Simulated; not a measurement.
# Timings for GaNHSF: r²SCAN, CCSD(T) and more

GaNHSF (SMILES [F][Ga+][N-]S) has 5 atoms, and is taken here as neutral and with spin multiplicity 1. A run at the CCSD(T)/def2-TZVP level (153 basis functions) needed 57 s, on 1 thread of an Intel Xeon Platinum 8488C (Sapphire Rapids). Every run below took under a minute.

Neighbour distances: Ga–F 1.80 Å, Ga–N 2.01 Å, N–S 1.53 Å, S–H 1.41 Å. Single points, run with an electronic-structure code. Each one ran with 1 thread of an Intel Xeon Platinum 8488C (Sapphire Rapids).

| Method | Basis | Energy (hartree) | Wall time | Notes |
| --- | --- | --- | --- | --- |
| r²SCAN-D4 | def2-SVP (83 functions) | −2477.60689 | 1.4 s | no search from other starts |
| HF | STO-3G (38 functions) | −2446.25298 | 0.48 s |  |

No ratio is drawn from the two times, since the runs differ in settings.

Another geometry was used too. Neighbour distances: Ga–F 1.76 Å, Ga–N 1.83 Å, N–S 1.59 Å, S–H 1.39 Å. Single point, computed with an electronic-structure code. Settings: def2-TZVP (153 functions). CCSD(T) (16 frozen orbitals) took 57 s on 1 thread of an Intel Xeon Platinum 8488C (Sapphire Rapids). Result: energy −2476.18067 hartree, correlation energy −0.90620 hartree.

The CCSD(T)/def2-TZVP run was launched with `dft run input.yaml --threads 1 --pin off --max-ram 2610MiB --events-out events.jsonl --progress --plain --runs-dir runs`.

Times are wall-clock times, each measured once on a shared host, where other jobs can slow it. The times of the program are those of a development build of December 2026. Unless noted, its times include a search for a lower state from other starts. The results hold for the settings shown, and need not be converged.
